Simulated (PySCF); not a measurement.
# B5H10Cl at 2 levels of theory: results, times and hardware

B5H10Cl has 16 atoms, and is taken here as neutral and with spin multiplicity 1. An NMR calculation at the PBE0/IGLO-II level (205 basis functions) needed 20 s in PySCF, on 1 thread of an Arm Neoverse V1. Every run below took under a minute.

Neighbour distances: B–Cl 1.85 to 1.86 Å, B–B 1.64 to 2.09 Å, B–H 1.17 to 1.33 Å. NMR calculations, run with PySCF 2.14.0 (with in-house routines). Settings: density fitting. Each one ran with 1 thread of an Arm Neoverse V1.
- CAM-B3LYP (pcSseg-1, 159 functions): 21 s; mean H shielding 29.50 ppm, HOMO–LUMO gap 9.26 eV
- PBE0 (IGLO-II, 205 functions): 20 s; mean H shielding 29.52 ppm, HOMO–LUMO gap 6.71 eV

No ratio is drawn from the two times, since the runs differ in settings.

Each time is the wall time of a single run on a shared host, where other jobs can slow it. The results hold for the settings shown, and need not be converged.
